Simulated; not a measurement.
# The cost of calculations on CH3FGeO

CH3FGeO has 7 atoms, and is taken here as neutral and with spin multiplicity 1. A run at the r²SCAN-D4/def2-SVP level (89 basis functions) took 1.3 s, on 2 threads of an Arm Neoverse V2. Every run below took under ten seconds.

Neighbour distances include: Ge–F 1.81 Å, Ge–C 2.41 Å, C–O 1.23 Å, Ge–H 1.61 Å. Single points, run with an electronic-structure code. Hardware for each run: 2 threads of an Arm Neoverse V2.
- r²SCAN-D4 (def2-SVP, 89 functions; no search from other starts): 1.3 s; energy −2291.40649 hartree
- HF (STO-3G, 36 functions): 0.14 s; energy −2262.65554 hartree

No ratio is drawn from the two times, since the runs differ in settings.

The r²SCAN-D4/def2-SVP run was launched with `dft run input.yaml --threads 2 --pin off --max-ram 4350MiB --events-out events.jsonl --progress --plain --runs-dir runs`.

Each time is the wall time of a single run on a shared host, where other jobs can slow it. The program was a development build of December 2026, and later builds may differ in speed. Unless noted, its times include a search for a lower state from other starts. Results belong to these settings; their convergence is not shown here.
